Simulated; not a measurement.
# How long does PBE0 take for C5H5Cl3InN?

C5H5Cl3InN has 15 atoms, and is taken here with a charge of +1 and with spin multiplicity 2. A run at the PBE0-D4/def2-TZVP level (377 basis functions) needed 4.7 min, on 4 threads of an Arm Neoverse V2. Every run below took under five minutes.

Neighbour distances include: In–Cl 2.37 to 2.38 Å, In–N 2.30 Å, C–N 1.35 Å, C–C 1.40 Å. Single points, computed with an electronic-structure code. Settings: def2-TZVP (377 functions); unrestricted; no search from other starts; core potential. Each run used 4 threads of an Arm Neoverse V2.
- PBE-D4 (started from an earlier run): 46 s; energy −1818.14291 hartree
- PBE0-D4: 4.7 min; energy −1818.24435 hartree
- r²SCAN0-D4 (started from an earlier run): 2.7 min; energy −1818.74391 hartree

No ratio to PBE-D4 is drawn for PBE0-D4 or r²SCAN0-D4, because of different settings or a start from an earlier run.

The PBE0-D4 run was launched with `dft run in.yaml --threads 4 --pin off --events-out ev --progress --plain --max-ram 6963MiB`.

Each time is the wall time of a single run on a shared host, where other jobs can slow it. The times of the program are those of a development build of December 2026. The results hold for the settings shown, and need not be converged.
